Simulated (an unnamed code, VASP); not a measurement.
# What PBE and HSE06 cost for Si15C16P

The system is a supercell of composition Si15C16P. A run at the HSE06 level (32 atoms, 1×1×1 shifted k mesh) needed 11 min in VASP, with 1 MPI rank on an Intel Xeon.

Cell: 32 atoms, edges of 6.188, 6.188 and 10.129 Å, angles of 90°, 90° and 120°, 10.50 Å³ per atom. Single points with forces, computed with the unnamed code. Settings: a 1×1×1 shifted k mesh; spin-polarised; total moment held. Each run used one NVIDIA H100 GPU and 2 threads of an AMD EPYC 7R13 (Zen 3).
- LDA (plane waves to 420 eV with PAW): gap 0.16 eV, largest force 0.174 eV/Å, net moment 1.00 μB
- PBE (plane waves to 550 eV with PAW): gap 0.31 eV, largest force 0.022 eV/Å, net moment 1.00 μB
- r²SCAN (plane waves to 500 eV with PAW): gap 0.45 eV, largest force 0.352 eV/Å, net moment 1.00 μB

No ratio to PBE is drawn for r²SCAN, since the runs differ in settings.

The cell is the same as above. Single points with forces, stress and populations, run with VASP 6.6.1. Settings: plane waves to 520 eV with PAW (C, P, Si); a 1×1×1 shifted k mesh; spin-polarised; symmetry off; total moment held.
- PBE: 2.1 min with 1 MPI rank on an AMD EPYC (Zen 5); pressure −2.2 GPa, largest force 0.025 eV/Å, net moment 1.00 μB
- HSE06 (PRECFOCK = Fast; also field gradients): 11 min with 1 MPI rank on an Intel Xeon; pressure −7.8 GPa, largest force 0.091 eV/Å, net moment 1.00 μB

No ratio is drawn from the two times, since the runs differ in hardware and settings. The time of HSE06 includes a first step with PBE, which took 2.1 min.

Each step of the HSE06 run was launched with `mpirun -np 1 vasp_std > vasp.out`.

Times are wall-clock times, each measured once on a shared host, where other jobs can slow it. The unnamed code was a development build of December 2026. Gaps lie between the cell's highest filled and lowest empty level on the k mesh. The 1×1×1 mesh is coarse, and a denser one would cost more. The results hold for the settings shown, and need not be converged.
